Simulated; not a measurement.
# What LDA and CCSD(T) cost for SiPNH6S

SiPNH6S (SMILES [SiH3]NPS) has 10 atoms, and is taken here as neutral and with spin multiplicity 1. A run at the CCSD(T)/def2-TZVPP level (241 basis functions) needed 7.3 min, on 2 threads of an Arm Neoverse V2. Every run below took under ten minutes.

Neighbour distances include: P–S 2.13 Å, P–N 1.70 Å, Si–N 1.74 Å, S–H 1.34 Å. Single points, run with an electronic-structure code. Each one ran with 2 threads of an Arm Neoverse V2.

| Method | Basis | Energy (hartree) | Correlation energy (hartree) | HOMO–LUMO gap (eV) | Dipole (D) | Wall time | Notes |
| --- | --- | --- | --- | --- | --- | --- | --- |
| LDA | def2-TZVPP (241 functions) | −1083.21626 | – | 4.75 | – | 2.4 s |  |
| BLYP-D4 | def2-TZVPP (241 functions) | −1087.48232 | – | 4.83 | – | 3.4 s |  |
| B97M-V | def2-TZVPP (241 functions) | −1087.22316 | – | 5.35 | – | 15 s |  |
| r²SCAN-D4 | def2-TZVPP (241 functions) | −1087.38570 | – | 5.43 | 1.60 | 8.0 s | also forces |
| CAM-B3LYP-D4 | def2-TZVPP (241 functions) | −1087.50247 | – | 9.10 | – | 6.0 s |  |
| HSE06-D4 | def2-TZVPP (241 functions) | −1087.02163 | – | 6.08 | – | 5.5 s |  |
| PBE0-D4 | def2-TZVPP (241 functions) | −1087.04624 | – | 6.85 | – | 5.5 s |  |
| PBE-QIDH | def2-TZVPP (241 functions) | −1086.77504 | – | – | – | 9.0 s | 16 frozen orbitals |
| MP2 | def2-QZVPP (447 functions) | −1086.00628 | −0.72415 | – | – | 31 s | 16 frozen orbitals |
| RPA@PBE | def2-TZVPP (241 functions) | −1086.36235 | −1.17467 | – | – | 7.5 s | 16 frozen orbitals |
| CCSD(T) | def2-TZVPP (241 functions) | −1086.00780 | −0.75946 | – | – | 7.3 min | 16 frozen orbitals |

At the same numerical settings on the same kind of machine, PBE-QIDH/def2-TZVPP took about 3.7 times as long as LDA/def2-TZVPP, RPA@PBE/def2-TZVPP about 3.1 times and CCSD(T)/def2-TZVPP about 180 times. No ratio to LDA/def2-TZVPP is drawn for r²SCAN-D4/def2-TZVPP or MP2/def2-QZVPP, since the runs differ in settings.

The CCSD(T)/def2-TZVPP run was launched with `dft run in.yaml --threads 2 --pin off --events-out ev --progress --plain --max-ram 4352MiB`.

Each time is the wall time of a single run on a host shared with other jobs, which makes it rough. The program was a development build of December 2026, and later builds may differ in speed. Unless noted, its times include a search for a lower state from other starts. Results belong to these settings; their convergence is not shown here.
